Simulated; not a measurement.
# AlBGeH4 at 6 levels of theory: results, times and hardware

AlBGeH4 has 7 atoms, and is taken here as neutral and with spin multiplicity 1. A run at the CCSD(T)/def2-TZVPP level (177 basis functions) needed 48 s, on 2 threads of an Arm Neoverse V1. Every run below took under a minute.

Neighbour distances include: Al–Ge 2.53 Å, B–Ge 1.85 Å, Al–B 1.97 Å, Ge–H 1.54 Å. No bond of normal length joins AlBGeH2 and H2, which come within 3.01 Å. Single points, computed with an electronic-structure code. Settings: def2-TZVPP (177 functions). Each one ran with 2 threads of an Arm Neoverse V1.

| Method | Energy (hartree) | Correlation energy (hartree) | HOMO–LUMO gap (eV) | Wall time | Notes |
| --- | --- | --- | --- | --- | --- |
| PBE-D4 | −2346.06637 | – | – | 2.1 s |  |
| r²SCAN-D4 | −2346.50276 | – | – | 4.8 s |  |
| B3LYP-D4 | −2346.63975 | – | – | 4.0 s |  |
| PBE0-D4 | −2346.14138 | – | 4.02 | 3.8 s |  |
| ωB97M-V | −2346.39028 | – | – | 12 s |  |
| CCSD(T) | −2344.65083 | −0.50969 | – | 48 s | 15 frozen orbitals |

At the same numerical settings on the same kind of machine, r²SCAN-D4 took about 2.3 times as long as PBE-D4, ωB97M-V about 5.7 times and CCSD(T) about 23 times.

The CCSD(T) run was launched with `dft run in.yaml --threads 2 --pin off --events-out ev --progress --plain --max-ram 4352MiB`.

Times are wall-clock times, each measured once on a shared host, where other jobs can slow it. The program was a development build of December 2026, and later builds may differ in speed. Unless noted, its times include a search for a lower state from other starts. Results belong to these settings; their convergence is not shown here.
